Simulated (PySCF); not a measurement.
# Timings for C5H7FNS: PBE, PBE0 and more

C5H7FNS (SMILES Cc1c[n+](C)c(F)s1) has 15 atoms, and is taken here with a charge of +1 and with spin multiplicity 1. An NMR calculation at the PBE0/def2-SVPD level (226 basis functions) finished in 44 s in PySCF, on 1 thread of an Intel Xeon Platinum 8259CL (Cascade Lake). Every run below took under a minute.

Neighbour distances include: C–S 1.70 to 1.75 Å, C–F 1.31 Å, C–N 1.32 to 1.44 Å, C–C 1.36 to 1.48 Å. NMR calculations, run with PySCF 2.14.0 (with in-house routines). Settings: density fitting. Each run used 1 thread of an Intel Xeon Platinum 8259CL (Cascade Lake).
- PBE (pcseg-1, 151 functions): 38 s; mean C shielding 91.4 ppm, mean H shielding 27.64 ppm, HOMO–LUMO gap 4.11 eV
- BHandHLYP (pcseg-1, 151 functions; continuum solvent, dimethylsulfoxide; also field gradients): 26 s; mean C shielding 91.4 ppm, mean H shielding 27.82 ppm, HOMO–LUMO gap 8.01 eV
- PBE0 (def2-SVPD, 226 functions; also field gradients): 44 s; mean C shielding 97.2 ppm, mean H shielding 27.84 ppm, HOMO–LUMO gap 6.02 eV

No ratio to PBE/pcseg-1 is drawn for BHandHLYP/pcseg-1 or PBE0/def2-SVPD, since the runs differ in settings.

Each time is the wall time of a single run on a host shared with other jobs, which makes it rough. Results belong to these settings; their convergence is not shown here.
